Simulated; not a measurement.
# The cost of calculations on CH6N2

CH6N2 (SMILES NCN) has 9 atoms, and is taken here as neutral and with spin multiplicity 3, which need not be its ground state. A run at the PBE0/def2-TZVPD level (165 basis functions) finished in 28 s, on 1 thread of an AMD EPYC (Zen 3).

Neighbour distances: C–N 1.44 to 1.45 Å, N–H 1.02 Å, C–H 1.10 to 1.11 Å. Single point, run with an electronic-structure code. Settings: def2-TZVPD (165 functions); unrestricted. PBE0 took 28 s on 1 thread of an AMD EPYC (Zen 3). Result: energy −150.88358 hartree.

Another geometry was used too. Neighbour distances: C–N 1.44 to 1.46 Å, N–H 1.01 to 1.02 Å, C–H 1.09 to 1.10 Å. Single point, run with an electronic-structure code. Settings: def2-SVP (72 functions); unrestricted; no search from other starts. r²SCAN-D4 took 7.8 s on 1 thread of an AMD EPYC (Zen 3). Result: energy −150.76674 hartree.

The PBE0/def2-TZVPD run was launched with `dft run input.yaml --threads 1 --pin off --max-ram 2610MiB --events-out events.jsonl --progress --plain --runs-dir runs`.

Each time is the wall time of a single run on a shared host, where other jobs can slow it. The program was a development build of December 2026, and later builds may differ in speed. Unless noted, its times include a search for a lower state from other starts. Results belong to these settings; their convergence is not shown here.
